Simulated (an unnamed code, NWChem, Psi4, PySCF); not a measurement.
The cost of calculations on NSF3

NSF3 (SMILES N#S(F)(F)F) has 5 atoms, and is taken here as neutral and with spin multiplicity 3, which need not be its ground state. A run at the CCSD(T)/def2-SVPD level (116 basis functions) took 9.8 min in the unnamed code, on 1 thread of an Arm Neoverse V2.

Neighbour distances: S–F 1.55 Å, N–S 1.41 Å. Single points, run with the unnamed code. Settings: def2-SVPD (116 functions); unrestricted. Hardware for each run: 1 thread of an Arm Neoverse V2.

Method   Energy (hartree)  Correlation energy (hartree)  Wall time  Notes
BLYP     −751.71331        –                             2.2 min
PBE      −751.24721        –                             1.9 min
HF       −749.49386        –                             64 s
B3LYP    −751.73754        –                             4.2 min
PBE0     −751.24845        –                             4.3 min
MP2      −750.37419        −0.88034                      90 s       9 frozen orbitals
RPA@PBE  −750.76217        −1.35160                      3.6 min    9 frozen orbitals
CCSD(T)  −750.42929        −0.93544                      9.8 min    9 frozen orbitals

No ratio to PBE is drawn for the higher levels, because of different settings or searches for a lower state. MP2 gives 94 % of the correlation energy of CCSD(T). The T1 diagnostic reaches 0.071, so coupled cluster is less dependable here than usual.

The geometry is the same as above. Single points, computed with Psi4 1.11. Settings: def2-SVPD (116 functions); unrestricted.

Method  Energy (hartree)  Correlation energy (hartree)  Dipole (D)  Hardware                                               Notes
BLYP    −751.71329        –                             0.17        1 thread, Intel Xeon 6975P-C (Granite Rapids)
M06-L   −751.67375        –                             0.15        1 thread, Intel Xeon 6975P-C (Granite Rapids)
B3LYP   −751.73753        –                             0.15        1 thread, AMD EPYC 9B14 (Zen 4)                        also forces
B2PLYP  −751.32329        –                             –           1 thread, Intel Xeon Platinum 8375C (Ice Lake)         9 frozen orbitals; density fitting for correlation
MP2     −750.37419        −0.88034                      –           1 thread, Intel Xeon Platinum 8259CL (Cascade Lake)    9 frozen orbitals
MP3     −750.37285        −0.87900                      –           1 thread, Intel Xeon Platinum 8488C (Sapphire Rapids)  9 frozen orbitals

The geometry is the same as above. Single points, run with PySCF 2.14.0. Settings: def2-SVPD (116 functions); unrestricted.

Method     Energy (hartree)  Dipole (D)  Hardware                                               Notes
PBE        −751.24721        0.20        1 thread, Intel Xeon Platinum 8175M (Skylake)
TPSS       −751.78920        0.17        1 thread, Intel Xeon Platinum 8175M (Skylake)
CAM-B3LYP  −751.64719        0.17        1 thread, Intel Xeon Platinum 8488C (Sapphire Rapids)
B2PLYP     −751.32313        –           1 thread, Intel Xeon Platinum 8488C (Sapphire Rapids)  9 frozen orbitals

The geometry is the same as above. Single points, computed with NWChem 7.3.0. Settings: def2-SVPD (116 functions); unrestricted. Each run used 1 thread of an Intel Xeon 6975P-C (Granite Rapids).

Method  Energy (hartree)  Correlation energy (hartree)  Dipole (D)  Notes
PBE     −751.24719        –                             0.20
r²SCAN  −751.55754        –                             0.16
PBE0    −751.24844        –                             0.15
B2PLYP  −751.32313        –                             –           9 frozen orbitals
MP2     −750.37419        −0.88034                      –           9 frozen orbitals

The CCSD(T) run was launched with:
    dft run molecule.yaml --threads 1 --pin off --max-ram 3480MiB --events-out events.jsonl --progress --plain --runs-dir runs

Each time is the wall time of a single run on a shared host, where other jobs can slow it. The unnamed code was a development build of December 2026, and later builds may differ in speed. Unless noted, its times include a search for a lower state from other starts. Results belong to these settings; their convergence is not shown here.
